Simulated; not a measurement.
# What PBE and RPA@PBE cost for Li5Al3

Li5Al3 has 8 atoms, and is taken here with a charge of −1 and with spin multiplicity 2. A run at the RPA@PBE/def2-TZVPD level (214 basis functions) took 13 s, on 4 threads of an Arm Neoverse V2, building on an earlier run. Every run below took under a minute.

Neighbour distances: Al–Al 2.48 to 2.67 Å, Li–Al 2.73 to 2.83 Å, Li–Li 2.98 to 3.13 Å. Single points, run with an electronic-structure code. Settings: unrestricted; no search from other starts. Hardware for each run: 4 threads of an Arm Neoverse V2.

| Method | Basis | Energy (hartree) | Correlation energy (hartree) | Wall time | Notes |
| --- | --- | --- | --- | --- | --- |
| BLYP-D4 | def2-TZVPD (214 functions) | −764.93040 | – | 9.5 s | started from an earlier run |
| PBE-D4 | def2-TZVPD (214 functions) | −764.45349 | – | 21 s | started from an earlier run; also forces |
| r²SCAN-D4 | def2-TZVPD (214 functions) | −764.85255 | – | 38 s | started from an earlier run |
| HF | STO-3G (52 functions) | −753.63824 | – | 0.70 s |  |
| CAM-B3LYP-D4 | def2-TZVPD (214 functions) | −764.84523 | – | 28 s | started from an earlier run |
| PBE0-D4 | def2-TZVPD (214 functions) | −764.52862 | – | 26 s | started from an earlier run |
| PBE-QIDH | def2-TZVPD (214 functions) | −764.25087 | – | 31 s | 15 frozen orbitals; started from an earlier run |
| RPA@PBE | def2-TZVPD (214 functions) | −763.85042 | −0.91271 | 13 s | 15 frozen orbitals; started from an earlier run |

No ratio to PBE-D4/def2-TZVPD is drawn for the higher levels, since the runs differ in settings. The highest filled level lies above zero in at least one run, where the extra charge is then held only by the finite basis. ⟨S²⟩ of the unrestricted determinant reaches 2.72, against 0.75 for a pure spin state.

The RPA@PBE/def2-TZVPD run was launched with `dft run in.yaml --threads 4 --pin off --events-out ev --progress --plain --max-ram 4787MiB`.

Times are wall-clock times, each measured once on a host shared with other jobs, which makes it rough. The times of the program are those of a development build of December 2026. The results hold for the settings shown, and need not be converged.
